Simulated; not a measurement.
How long does r²SCAN take for C4H3ClN2S?

C4H3ClN2S (SMILES C=Cc1nsnc1Cl) has 11 atoms, and is taken here as neutral and with spin multiplicity 1. A run at the r²SCAN-D4/def2-SVP level (135 basis functions) finished in 1.8 s, on 4 threads of an Arm Neoverse V2. Every run below took under ten seconds.

Neighbour distances include: C–Cl 1.70 Å, N–S 1.61 to 1.62 Å, C–N 1.31 to 1.32 Å, C–C 1.33 to 1.45 Å. Single points, run with an electronic-structure code. Each run used 4 threads of an Arm Neoverse V2.

Method     Basis                     Energy (hartree)  Wall time  Notes
r²SCAN-D4  def2-SVP (135 functions)  −1121.41580       1.8 s      no search from other starts
HF         STO-3G (51 functions)     −1106.51939       0.18 s

No ratio is drawn from the two times, since the runs differ in settings.

The r²SCAN-D4/def2-SVP run was launched with:
    dft run input.yaml --threads 4 --pin off --max-ram 7830MiB --events-out events.jsonl --progress --plain --runs-dir runs

Each time is the wall time of a single run on a shared host, where other jobs can slow it. The times of the program are those of a development build of December 2026. Unless noted, its times include a search for a lower state from other starts. Results belong to these settings; their convergence is not shown here.
